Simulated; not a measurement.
How long does CCSD(T) take for C2H7NOS?

C2H7NOS (SMILES CC(N)(O)S) has 12 atoms, and is taken here as neutral and with spin multiplicity 1. A run at the CCSD(T)/def2-TZVPP level (264 basis functions) took 2.8 min, on 4 threads of an Arm Neoverse V2. Every run below took under five minutes.

Neighbour distances include: C–S 1.85 Å, C–O 1.42 Å, C–N 1.42 Å, C–C 1.52 Å. Single points, computed with an electronic-structure code. Each run used 4 threads of an Arm Neoverse V2.

Method     Basis                       Energy (hartree)  Correlation energy (hartree)  HOMO–LUMO gap (eV)  Dipole (D)  Wall time  Notes
PBE-D4     def2-TZVPP (264 functions)  −608.27897        –                             4.98                1.64        2.5 s      also forces
r²SCAN-D4  def2-TZVPP (264 functions)  −608.55452        –                             5.60                1.72        4.2 s      also forces
PBE0-D4    def2-TZVPP (264 functions)  −608.32501        –                             7.22                –           2.7 s
ωB97M-V    def2-TZVPP (264 functions)  −608.58695        –                             11.20               1.64        10 s       also forces
ωB97X-V    def2-TZVPP (264 functions)  −608.57134        –                             11.69               –           7.0 s
B2PLYP     def2-TZVPP (264 functions)  −608.39959        –                             –                   –           5.5 s      9 frozen orbitals
MP2        def2-QZVPP (508 functions)  −607.82786        −1.05723                      –                   –           23 s       9 frozen orbitals
CCSD(T)    def2-TZVPP (264 functions)  −607.81773        −1.06833                      –                   –           2.8 min    9 frozen orbitals

At the same numerical settings on the same kind of machine, r²SCAN-D4/def2-TZVPP took about 1.7 times as long as PBE-D4/def2-TZVPP, and ωB97M-V/def2-TZVPP about 4.1 times. No ratio to PBE-D4/def2-TZVPP is drawn for the other higher levels, since the runs differ in settings.

The CCSD(T)/def2-TZVPP run was launched with:
    dft run in.yaml --threads 4 --pin off --events-out ev --progress --plain --max-ram 10444MiB

Each time is the wall time of a single run on a host shared with other jobs, which makes it rough. The program was a development build of December 2026, and later builds may differ in speed. Unless noted, its times include a search for a lower state from other starts. Results belong to these settings; their convergence is not shown here.
